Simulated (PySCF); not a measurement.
# Timings for CBiO: BP86 and r²SCAN

CBiO has 3 atoms, and is taken here with a charge of +3 and with spin multiplicity 1. A run at the r²SCAN level (54 basis functions) finished in 1.1 s in PySCF, on 2 threads of an Arm Neoverse V2, building on an earlier run. Every run below took under ten seconds.

Neighbour distances: C–Bi 2.50 Å, C–O 1.11 Å. Single points with forces, computed with PySCF 2.14.0. Settings: Bi def2-SVP with ECP60, C def2-SVP, O def2-SVP (54 functions); density fitting; started from an earlier run. Each one ran with 2 threads of an Arm Neoverse V2.
- BP86: 0.90 s; energy −326.36510 hartree, HOMO–LUMO gap 3.58 eV
- r²SCAN: 1.1 s; energy −326.24716 hartree, HOMO–LUMO gap 4.20 eV

No ratio is drawn from the two times, because of a start from an earlier run.

The r²SCAN run was launched with `OMP_NUM_THREADS=2 python run.py`.

Each time is the wall time of a single run on a shared host, where other jobs can slow it. The results hold for the settings shown, and need not be converged.
